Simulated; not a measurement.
# How long does r²SCAN take for Sn3TeBr?

The system is a crystal of composition Sn3TeBr. A run at the r²SCAN level (10 atoms, 12×12×2 k mesh) finished in 2.4 min, on 1 thread of an Intel Xeon Platinum 8259CL (Cascade Lake). Every run below took under five minutes.

Cell: 10 atoms, space group P-3m1, edges of 4.441, 4.441 and 20.282 Å, angles of 90°, 90° and 120°, 34.64 Å³ per atom. Single points with forces and stress, computed with an electronic-structure code. Settings: no spin polarisation. Each one ran with 1 thread of an Intel Xeon Platinum 8259CL (Cascade Lake).
- PBE (plane waves to 420 eV with PAW; 6×6×1 mesh): 16 s; no gap, pressure 0.0 GPa, largest force 0.043 eV/Å
- r²SCAN (plane waves to 500 eV with PAW; 12×12×2 mesh): 2.4 min; no gap, pressure −0.9 GPa, largest force 0.102 eV/Å

No cost ratio is given, since the runs differ in settings.

The r²SCAN run was launched with `dft run input.yaml --threads 1 --pin off --max-ram 2560MiB --backend cpu --events-out ev --progress --plain --runs-dir out`.

Times are wall-clock times, each measured once on a shared host, where other jobs can slow it. The times of the program are those of a development build of December 2026. The results hold for the settings shown, and need not be converged.
